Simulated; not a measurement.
# How long does CCSD(T) take for MgAlH2OI?

MgAlH2OI (SMILES [MgH][O][AlH][I]) has 6 atoms, and is taken here as neutral and with spin multiplicity 1. A run at the CCSD(T)/def2-TZVP level (162 basis functions) needed 61 s, on 2 threads of an Arm Neoverse V2. Every run below took under five minutes.

Neighbour distances include: Al–I 2.49 Å, Al–O 1.68 Å, Mg–O 1.81 Å, Al–H 1.58 Å. Single points, run with an electronic-structure code. Settings: core potential. Each run used 2 threads of an Arm Neoverse V2.
- PBE0 (def2-TZVPD, 195 functions; also forces): 5.7 s; energy −816.53886 hartree, HOMO–LUMO gap 6.29 eV, dipole 2.11 D
- CCSD(T) (def2-TZVP, 162 functions; 11 frozen orbitals): 61 s; energy −815.43118 hartree, correlation energy −1.01703 hartree

No cost ratio is given, since the runs differ in settings.

Another geometry was used too. Neighbour distances include: Al–I 2.52 Å, Al–O 1.64 Å, Mg–O 1.77 Å, Al–H 1.53 Å. Single point, run with an electronic-structure code. Settings: def2-SVP (86 functions); no search from other starts; core potential. r²SCAN-D4 took 1.5 s on 2 threads of an Arm Neoverse V2. Result: energy −816.58627 hartree.

The CCSD(T)/def2-TZVP run was launched with `dft run input.yaml --threads 2 --pin off --max-ram 4350MiB --events-out events.jsonl --progress --plain --runs-dir runs`.

Times are wall-clock times, each measured once on a shared host, where other jobs can slow it. The times of the program are those of a development build of December 2026. Unless noted, its times include a search for a lower state from other starts. The results hold for the settings shown, and need not be converged.
